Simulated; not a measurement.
# Zn2F3 at 6 levels of theory: results, times and hardware

Zn2F3 has 5 atoms, and is taken here as neutral and with spin multiplicity 2. A run at the CCSD(T)/def2-SVP level (104 basis functions) needed 31 s, on 4 threads of an Arm Neoverse V1, building on an earlier run. Every run below took under a minute.

Neighbour distances: Zn–Zn 2.52 Å, Zn–F 1.97 Å. Single points, run with an electronic-structure code. Settings: unrestricted; no search from other starts; started from an earlier run. Each run used 4 threads of an Arm Neoverse V1.
- PBE-D4 (def2-TZVP, 189 functions; also forces): 4.0 s; energy −3857.71113 hartree
- r²SCAN-D4 (def2-TZVP, 189 functions): 8.0 s; energy −3858.38258 hartree
- HF (def2-TZVP, 189 functions): 6.5 s; energy −3854.12444 hartree
- PBE0-D4 (def2-TZVP, 189 functions): 7.5 s; energy −3857.73920 hartree
- B2PLYP (def2-TZVP, 189 functions; 21 frozen orbitals): 8.5 s; energy −3857.75979 hartree
- CCSD(T) (def2-SVP, 104 functions; 21 frozen orbitals): 31 s; energy −3854.40511 hartree, correlation energy −1.14260 hartree

No ratio to PBE-D4/def2-TZVP is drawn for the higher levels, since the runs differ in settings.

The CCSD(T)/def2-SVP run was launched with `dft run in.yaml --threads 4 --pin off --events-out ev --progress --plain --max-ram 4787MiB`.

Each time is the wall time of a single run on a shared host, where other jobs can slow it. The program was a development build of December 2026, and later builds may differ in speed. The results hold for the settings shown, and need not be converged.
